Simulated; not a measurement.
# C3H9AlClN at 3 levels of theory: results, times and hardware

C3H9AlClN (SMILES CC=[CH][AlH-]([NH3+])[Cl]) has 15 atoms, and is taken here as neutral and with spin multiplicity 1. A run at the CCSD(T)/def2-SVP level (137 basis functions) finished in 4.8 s, on 4 threads of an AMD EPYC 9R45 (Zen 5). Every run below took under ten seconds.

Neighbour distances include: Al–Cl 2.16 Å, Al–N 2.06 Å, Al–C 1.96 Å, C–C 1.35 to 1.50 Å. Single points, computed with an electronic-structure code. Hardware for each run: 4 threads of an AMD EPYC 9R45 (Zen 5).

| Method | Basis | Energy (hartree) | Correlation energy (hartree) | Wall time | Notes |
| --- | --- | --- | --- | --- | --- |
| MP2 | def2-TZVPP (334 functions) | −875.90101 | −1.00296 | 2.6 s | 14 frozen orbitals |
| CCSD(T) | def2-SVP (137 functions) | −875.35217 | −0.88965 | 4.8 s | 14 frozen orbitals |

No cost ratio is given, since the runs differ in settings.

Another geometry was used too. Neighbour distances include: Al–Cl 2.05 Å, Al–N 2.11 Å, Al–C 1.99 Å, C–C 1.33 to 1.49 Å. Single point, computed with an electronic-structure code. Settings: def2-SVP (137 functions); no search from other starts. r²SCAN-D4 took 0.64 s on 4 threads of an AMD EPYC 9R45 (Zen 5). Result: energy −876.69287 hartree.

The CCSD(T)/def2-SVP run was launched with `dft run input.yaml --threads 4 --pin off --max-ram 7830MiB --events-out events.jsonl --progress --plain --runs-dir runs`.

Times are wall-clock times, each measured once on a host shared with other jobs, which makes it rough. The program was a development build of December 2026, and later builds may differ in speed. Unless noted, its times include a search for a lower state from other starts. Results belong to these settings; their convergence is not shown here.
